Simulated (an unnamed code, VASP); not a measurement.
# ZrPd2Se5: results and run times by method

The system is a crystal of composition ZrPd2Se5. A run at the r²SCAN level (16 atoms, 8×8×2 k mesh) took 2.6 min in the unnamed code, on 1 thread of an Intel Xeon 6975P-C (Granite Rapids).

Starting cell: 16 atoms, space group Cmcm, edges of 6.564, 6.564 and 12.500 Å, angles of 90°, 90° and 138.3°, 22.38 Å³ per atom. Relaxation of cell and atoms, computed with VASP 6.6.1. Settings: plane waves to 600 eV with PAW (Pd, Se, Zr_sv); a 3×3×1 k mesh; no spin polarisation; PBE. Result: relaxed volume 24.94 Å³/atom, no gap.

Another cell: 16 atoms, space group Cmcm, edges of 6.531, 6.531 and 16.164 Å, angles of 90°, 90° and 145.9°, 24.18 Å³ per atom. Single point with forces and stress, computed with the unnamed code. Settings: plane waves to 500 eV with PAW; an 8×8×2 k mesh; no spin polarisation. r²SCAN took 2.6 min on 1 thread of an Intel Xeon 6975P-C (Granite Rapids). Result: no gap, pressure −1.2 GPa, largest force 0.253 eV/Å.

The r²SCAN run was launched with `dft run input.yaml --threads 1 --pin off --max-ram 2560MiB --backend cpu --events-out ev --progress --plain --runs-dir out`.

Each time is the wall time of a single run on a host shared with other jobs, which makes it rough. The unnamed code was a development build of December 2026, and later builds may differ in speed. The 3×3×1 mesh is coarse, and a denser one would cost more. Results belong to these settings; their convergence is not shown here.
